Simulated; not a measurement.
# Timings for C2H5BN: HF and r²SCAN

C2H5BN (SMILES [BH3-]NC#C) has 9 atoms, and is taken here with a charge of −1 and with spin multiplicity 1. A run at the r²SCAN-D4/def2-SVPD level (120 basis functions) finished in 1.3 s, on 2 threads of an Intel Xeon Platinum 8259CL (Cascade Lake). Every run below took under ten seconds.

Neighbour distances include: C–N 1.31 Å, C–C 1.22 Å, B–N 1.56 Å, N–H 1.01 Å. Single points, run with an electronic-structure code. Each run used 2 threads of an Intel Xeon Platinum 8259CL (Cascade Lake).

| Method | Basis | Energy (hartree) | Wall time | Notes |
| --- | --- | --- | --- | --- |
| r²SCAN-D4 | def2-SVPD (120 functions) | −158.57768 | 1.3 s | no search from other starts |
| HF | STO-3G (25 functions) | −155.62815 | 0.14 s |  |

No ratio is drawn from the two times, since the runs differ in settings.

The r²SCAN-D4/def2-SVPD run was launched with `dft run input.yaml --threads 2 --pin off --max-ram 4350MiB --events-out events.jsonl --progress --plain --runs-dir runs`.

Each time is the wall time of a single run on a shared host, where other jobs can slow it. The times of the program are those of a development build of December 2026. Unless noted, its times include a search for a lower state from other starts. The results hold for the settings shown, and need not be converged.
